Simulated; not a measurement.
# BSi3H6Cl at 2 levels of theory: results, times and hardware

BSi3H6Cl has 11 atoms, and is taken here as neutral and with spin multiplicity 1. A run at the r²SCAN-D4/def2-SVP level (116 basis functions) needed 2.2 s, on 2 threads of an Intel Xeon Platinum 8259CL (Cascade Lake).

Neighbour distances include: Si–Cl 2.10 Å, Si–Si 2.31 Å, B–Si 1.87 to 1.88 Å, Si–H 1.47 to 1.48 Å. Single points, run with an electronic-structure code. Each run used 2 threads of an Intel Xeon Platinum 8259CL (Cascade Lake).

| Method | Basis | Energy (hartree) | HOMO–LUMO gap (eV) | Wall time | Notes |
| --- | --- | --- | --- | --- | --- |
| r²SCAN-D4 | def2-SVP (116 functions) | −1356.54246 | 1.99 | 2.2 s | no search from other starts |
| HF | STO-3G (47 functions) | −1339.19571 | – | 0.38 s |  |

No ratio is drawn from the two times, since the runs differ in settings.

The r²SCAN-D4/def2-SVP run was launched with `dft run input.yaml --threads 2 --pin off --max-ram 4350MiB --events-out events.jsonl --progress --plain --runs-dir runs`.

Each time is the wall time of a single run on a shared host, where other jobs can slow it. The program was a development build of December 2026, and later builds may differ in speed. Unless noted, its times include a search for a lower state from other starts. Results belong to these settings; their convergence is not shown here.
